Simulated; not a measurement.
# What PBE and r²SCAN cost for Sr2Cu3S2O2

The system is a crystal of composition Sr2Cu3S2O2. A relaxation of cell and atoms at the r²SCAN level (9 atoms, 7×7×7 k mesh) took 2.3 min, on 4 threads of an Intel Xeon Platinum 8488C (Sapphire Rapids). Every run below took under five minutes.

Starting cell: 9 atoms, space group I4/mmm, edges of 9.525 Å, angles of 156.2°, 156.2° and 33.9°, 15.57 Å³ per atom. Relaxation of cell and atoms, computed with an electronic-structure code. Settings: plane waves to 500 eV with PAW (an earlier set); a 7×7×7 k mesh; no spin polarisation. r²SCAN took 2.3 min on 4 threads of an Intel Xeon Platinum 8488C (Sapphire Rapids). Result: relaxed volume 15.58 Å³/atom, no gap.

Another cell: 9 atoms, space group I4/mmm, edges of 3.922, 3.922 and 9.525 Å, angles of 101.9°, 101.9° and 90°, 15.57 Å³ per atom. Single point with forces, DOS, populations and fields on a grid, run with an electronic-structure code. Settings: plane waves to 420 eV with PAW; an 8×8×8 k mesh; spin-polarised; started from an earlier run. PBE took 33 s on 2 threads of an Intel Xeon. Result: no gap, largest force 0.392 eV/Å, net moment 0.16 μB.

The r²SCAN run was launched with `dft run input.yaml --threads 4 --pin off --max-ram 10240MiB --backend cpu --events-out ev --progress --plain --runs-dir out`.

Each time is the wall time of a single run on a shared host, where other jobs can slow it. The times of the program are those of a development build of December 2026. With spin, its times can include a search for a lower state. The results hold for the settings shown, and need not be converged.
